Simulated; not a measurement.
# C4H3Cl3: results and run times by method

C4H3Cl3 (SMILES ClCC#CC(Cl)Cl) has 10 atoms, and is taken here as neutral and with spin multiplicity 1. A run at the CCSD(T)/def2-SVP level (125 basis functions) finished in 26 s, on 2 threads of an Arm Neoverse V1. Every run below took under a minute.

Neighbour distances: C–Cl 1.81 Å, C–C 1.21 to 1.45 Å, C–H 1.10 Å. Single points, computed with an electronic-structure code. Each run used 2 threads of an Arm Neoverse V1.

| Method | Basis | Energy (hartree) | Correlation energy (hartree) | Wall time | Notes |
| --- | --- | --- | --- | --- | --- |
| MP2 | def2-TZVPP (292 functions) | −1532.92741 | −1.19890 | 14 s | 19 frozen orbitals |
| CCSD(T) | def2-SVP (125 functions) | −1532.09267 | −1.01465 | 26 s | 19 frozen orbitals |

No cost ratio is given, since the runs differ in settings.

Another geometry was used too. Neighbour distances: C–Cl 1.79 to 1.80 Å, C–C 1.20 to 1.44 Å, C–H 1.09 Å. Single point, computed with an electronic-structure code. Settings: def2-SVP (125 functions); no search from other starts. r²SCAN-D4 took 2.9 s on 2 threads of an Arm Neoverse V1. Result: energy −1534.02019 hartree.

The CCSD(T)/def2-SVP run was launched with `dft run input.yaml --threads 2 --pin off --max-ram 4350MiB --events-out events.jsonl --progress --plain --runs-dir runs`.

Each time is the wall time of a single run on a host shared with other jobs, which makes it rough. The times of the program are those of a development build of December 2026. Unless noted, its times include a search for a lower state from other starts. Results belong to these settings; their convergence is not shown here.
